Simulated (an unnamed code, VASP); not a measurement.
# BeS: PBEsol and r²SCAN

The system is a crystal of composition BeS. A relaxation of cell and atoms at the r²SCAN+rVV10 level (4 atoms, 8×8×8 k mesh) took 39 s in the unnamed code, on 2 threads of an AMD EPYC 7R13 (Zen 3).

Starting cell: 4 atoms, space group Cmcm, edges of 6.448, 6.448 and 3.151 Å, angles of 90°, 90° and 151.7°, 15.51 Å³ per atom. Relaxation of cell and atoms, computed with the unnamed code. Further output: fields on a grid. Settings: plane waves to 500 eV with PAW; an 8×8×8 k mesh; no spin polarisation. r²SCAN+rVV10 took 39 s on 2 threads of an AMD EPYC 7R13 (Zen 3). Result: relaxed volume 15.05 Å³/atom, gap 1.43 eV.

The cell is the same as at the start above. Single point with forces, stress and fields on a grid, run with VASP 6.6.1. Settings: plane waves to 520 eV with PAW (Be, S); a 6×6×6 k mesh; no spin polarisation; PBEsol. Result: gap 1.09 eV, pressure 0.1 GPa, largest force 0.027 eV/Å.

The r²SCAN+rVV10 run was launched with `dft run input.yaml --threads 2 --pin off --max-ram 20275MiB --backend cpu --events-out ev --progress --plain --runs-dir out`.

Each time is the wall time of a single run on a shared host, where other jobs can slow it. The unnamed code was a development build of December 2026, and later builds may differ in speed. Gaps are read on the k mesh, which can miss the band edges. The results hold for the settings shown, and need not be converged.
